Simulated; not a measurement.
How long does PBE0 take for CH5OSSi?

CH5OSSi (SMILES [SiH2+]OCS) has 9 atoms, and is taken here with a charge of +1 and with spin multiplicity 1. A geometry optimisation at the PBE0-D4/def2-SVP level (89 basis functions) finished in 16 s, on 2 threads of an Intel Xeon 6975P-C (Granite Rapids). Every run below took under a minute.

Neighbour distances include: C–S 1.81 Å, Si–O 1.56 Å, C–O 1.42 Å, S–H 1.33 Å. Single points, run with an electronic-structure code. Hardware for each run: 1 thread of an Arm Neoverse N1.

Method     Basis                    Energy (hartree)  Wall time  Notes
r²SCAN-D4  def2-SVP (89 functions)  −803.30259        4.5 s      no search from other starts
HF         STO-3G (33 functions)    −792.73161        0.30 s

No ratio is drawn from the two times, since the runs differ in settings.

Neighbour distances at the start include: Si–O 1.56 Å, C–S 1.81 Å, C–O 1.42 Å, S–H 1.33 Å. Geometry optimisation, computed with an electronic-structure code. Settings: def2-SVP (89 functions); unrestricted. PBE0-D4 took 16 s on 2 threads of an Intel Xeon 6975P-C (Granite Rapids). Result: energy −803.03624 hartree.

The PBE0-D4/def2-SVP run was launched with:
    dft run input.yaml --threads 2 --pin off --max-ram 3072MiB --backend cpu --events-out ev --progress --plain --runs-dir out

Each time is the wall time of a single run on a host shared with other jobs, which makes it rough. The times of the program are those of a development build of December 2026. Unless noted, its times include a search for a lower state from other starts. The results hold for the settings shown, and need not be converged.
